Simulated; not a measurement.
B4N4: results and run times by method

B4N4 has 8 atoms, and is taken here with a charge of +1 and with spin multiplicity 2. A run at the CCSD(T)/def2-SVP level (112 basis functions) finished in 28 s, on 4 threads of an Arm Neoverse V1, building on an earlier run.

Neighbour distances: B–N 1.34 Å. Single points, run with an electronic-structure code. Settings: unrestricted; no search from other starts. Each run used 4 threads of an Arm Neoverse V1.

Method     Basis                      Energy (hartree)  Correlation energy (hartree)  Wall time  Notes
LDA        def2-TZVP (248 functions)  −315.50658        –                             2.1 s      started from an earlier run
PBE-D4     def2-TZVP (248 functions)  −317.94714        –                             4.5 s      started from an earlier run; also forces
r²SCAN-D4  def2-TZVP (248 functions)  −318.16468        –                             8.0 s      started from an earlier run
HF         6-31G (72 functions)       −316.19100        –                             0.55 s
PBE0-D4    def2-TZVP (248 functions)  −317.94876        –                             7.5 s      started from an earlier run
ωB97M-V    def2-TZVP (248 functions)  −318.25069        –                             21 s       started from an earlier run
ωB97X-V    def2-TZVP (248 functions)  −318.22442        –                             19 s       started from an earlier run
MP2        def2-TZVP (248 functions)  −317.54868        −1.05407                      6.5 s      8 frozen orbitals; started from an earlier run
RPA@PBE    def2-TZVP (248 functions)  −318.07867        −1.67072                      9.0 s      8 frozen orbitals; started from an earlier run
CCSD(T)    def2-SVP (112 functions)   −317.08895        −0.94791                      28 s       8 frozen orbitals; started from an earlier run

No ratio to PBE-D4/def2-TZVP is drawn for the higher levels, since the runs differ in settings. ⟨S²⟩ of the unrestricted determinant reaches 0.94, against 0.75 for a pure spin state.

The CCSD(T)/def2-SVP run was launched with:
    dft run in.yaml --threads 4 --pin off --events-out ev --progress --plain --max-ram 4787MiB

Each time is the wall time of a single run on a shared host, where other jobs can slow it. The program was a development build of December 2026, and later builds may differ in speed. The results hold for the settings shown, and need not be converged.
